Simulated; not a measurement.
# C2H8SeSi2Zn: results and run times by method

C2H8SeSi2Zn has 14 atoms, and is taken here with a charge of +1 and with spin multiplicity 2. A run at the CCSD(T)/def2-TZVPP level (370 basis functions) needed 3.2 min, on one NVIDIA H100 GPU and 2 threads of an AMD EPYC 7R13 (Zen 3). Every run below took under five minutes.

Neighbour distances include: Zn–Se 2.91 Å, Si–Se 2.30 Å, C–Se 1.99 Å, Zn–C 1.94 Å. Single points, computed with an electronic-structure code. Settings: unrestricted. Hardware for each run: one NVIDIA H100 GPU and 2 threads of an AMD EPYC 7R13 (Zen 3).

| Method | Basis | Energy (hartree) | Correlation energy (hartree) | Wall time | Notes |
| --- | --- | --- | --- | --- | --- |
| PBE-D4 | def2-TZVPP (370 functions) | −4839.71993 | – | 4.8 s |  |
| r²SCAN-D4 | def2-TZVPP (370 functions) | −4840.62091 | – | 6.0 s |  |
| B3LYP-D4 | def2-TZVPP (370 functions) | −4840.89087 | – | 4.7 s |  |
| PBE0-D4 | def2-TZVPP (370 functions) | −4839.87756 | – | 4.5 s |  |
| ωB97M-V | def2-TZVPP (370 functions) | −4840.40635 | – | 7.0 s |  |
| B2PLYP | def2-TZVPP (370 functions) | −4839.75277 | – | 8.1 s | 30 frozen orbitals |
| MP2 | def2-QZVPP (683 functions) | −4837.52196 | −1.72157 | 14 s | 30 frozen orbitals |
| CCSD(T) | def2-TZVPP (370 functions) | −4837.10351 | −1.41268 | 3.2 min | 30 frozen orbitals |

No ratio to PBE-D4/def2-TZVPP is drawn for the higher levels, because of different settings or searches for a lower state.

The CCSD(T)/def2-TZVPP run was launched with `dft run in.yaml --threads 2 --pin off --events-out ev --progress --plain --max-ram 22528MiB --backend cuda --devices 0, --max-vram 18GiB`.

Each time is the wall time of a single run on a shared host, where other jobs can slow it. Other jobs may have used the GPU too. The times of the program are those of a development build of December 2026. Unless noted, its times include a search for a lower state from other starts. The results hold for the settings shown, and need not be converged.
